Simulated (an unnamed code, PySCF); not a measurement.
# WHOF5 at 13 levels of theory: results, times and hardware

WHOF5 (SMILES [OH][W]([F])([F])([F])([F])[F]) has 8 atoms, and is taken here as neutral and with spin multiplicity 1. A run at the CCSD(T)/def2-TZVPP level (256 basis functions) finished in 8.4 min in the unnamed code, on 8 threads of an Arm Neoverse V1.

Neighbour distances: W–F 1.84 to 1.85 Å, W–O 1.82 Å, O–H 0.96 Å. Single points, computed with the unnamed code. Settings: core potential. Each one ran with 8 threads of an Arm Neoverse V1.

| Method | Basis | Energy (hartree) | Correlation energy (hartree) | HOMO–LUMO gap (eV) | Dipole (D) | Wall time | Notes |
| --- | --- | --- | --- | --- | --- | --- | --- |
| BLYP-D4 | def2-TZVPP (256 functions) | −642.68072 | – | 5.10 | – | 2.0 s |  |
| revPBE-D4 | def2-TZVPP (256 functions) | −642.60026 | – | 5.13 | – | 1.8 s |  |
| B97M-V | def2-TZVPP (256 functions) | −642.50831 | – | 5.67 | – | 6.5 s |  |
| r²SCAN-D4 | def2-TZVPP (256 functions) | −642.52403 | – | 5.56 | 3.82 | 4.3 s | also forces |
| HSE06-D4 | def2-TZVPP (256 functions) | −642.10795 | – | 6.86 | – | 2.8 s |  |
| PBE0-D4 | def2-TZVPP (256 functions) | −642.13200 | – | 7.65 | – | 2.5 s |  |
| ωB97X-V | def2-TZVPP (256 functions) | −642.46114 | – | 12.42 | – | 7.0 s |  |
| B2PLYP | def2-TZVPP (256 functions) | −642.27527 | – | – | – | 5.5 s | 6 frozen orbitals |
| MP2 | def2-QZVPP (453 functions) | −641.75669 | −2.19616 | – | – | 15 s | 6 frozen orbitals |
| RPA@PBE | def2-TZVPP (256 functions) | −642.30045 | −2.91641 | – | – | 6.5 s | 6 frozen orbitals |
| CCSD(T) | def2-TZVPP (256 functions) | −641.56511 | −2.03297 | – | – | 8.4 min | 6 frozen orbitals |

At the same numerical settings on the same kind of machine, B2PLYP/def2-TZVPP took about 2.7 times as long as BLYP-D4/def2-TZVPP, RPA@PBE/def2-TZVPP about 3.2 times and CCSD(T)/def2-TZVPP about 240 times. No ratio to BLYP-D4/def2-TZVPP is drawn for r²SCAN-D4/def2-TZVPP or MP2/def2-QZVPP, since the runs differ in settings.

Neighbour distances: W–F 1.84 to 1.85 Å, W–O 1.82 Å, O–H 0.96 Å. Single points, run with PySCF 2.14.0. Settings: density fitting; core potential. Each one ran with 2 threads of an Arm Neoverse V2.

| Method | Basis | Energy (hartree) | Correlation energy (hartree) | HOMO–LUMO gap (eV) | Dipole (D) | Notes |
| --- | --- | --- | --- | --- | --- | --- |
| PBE-D4 | def2-TZVPP (256 functions) | −642.22188 | – | 5.10 | 3.66 |  |
| r²SCAN-D4 | def2-TZVPP (256 functions) | −642.52415 | – | 5.54 | 3.75 |  |
| PBE0-D4 | def2-TZVPP (256 functions) | −642.13216 | – | 7.63 | 3.82 |  |
| PBE-QIDH | def2-TZVPP (256 functions) | −641.94126 | – | – | – | 7 frozen orbitals |
| MP2 | def2-TZVPP (256 functions) | −641.49523 | −1.96317 | – | – | 7 frozen orbitals |
| CCSD(T) | def2-SVP (121 functions) | −640.25470 | −1.50098 | – | – | 7 frozen orbitals |

The CCSD(T)/def2-TZVPP run was launched with `dft run in.yaml --threads 8 --pin off --events-out ev --progress --plain --max-ram 18278MiB`.

Each time is the wall time of a single run on a host shared with other jobs, which makes it rough. The times of the unnamed code are those of a development build of December 2026. Unless noted, its times include a search for a lower state from other starts. Results belong to these settings; their convergence is not shown here.
